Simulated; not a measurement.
Timings for Sn3F6: PBE, PBE0 and more

Sn3F6 has 9 atoms, and is taken here as neutral and with spin multiplicity 3, which need not be its ground state. A run at the PBE0-D4/def2-SVP level (162 basis functions) needed 14 s, on 4 threads of an Arm Neoverse V1.

Neighbour distances: Sn–F 2.20 Å. Single points, run with an electronic-structure code. Settings: def2-SVP (162 functions); unrestricted; no search from other starts; core potential. Each run used 4 threads of an Arm Neoverse V1.

Method     Energy (hartree)  Wall time  Notes
PBE-D4     −1241.13812       7.0 s      started from an earlier run
r²SCAN-D4  −1241.67542       16 s       started from an earlier run
PBE0-D4    −1241.11811       14 s

No ratio to PBE-D4 is drawn for r²SCAN-D4 or PBE0-D4, because of different settings or a start from an earlier run.

The PBE0-D4 run was launched with:
    dft run in.yaml --threads 4 --pin off --events-out ev --progress --plain --max-ram 4787MiB

Each time is the wall time of a single run on a shared host, where other jobs can slow it. The program was a development build of December 2026, and later builds may differ in speed. Results belong to these settings; their convergence is not shown here.
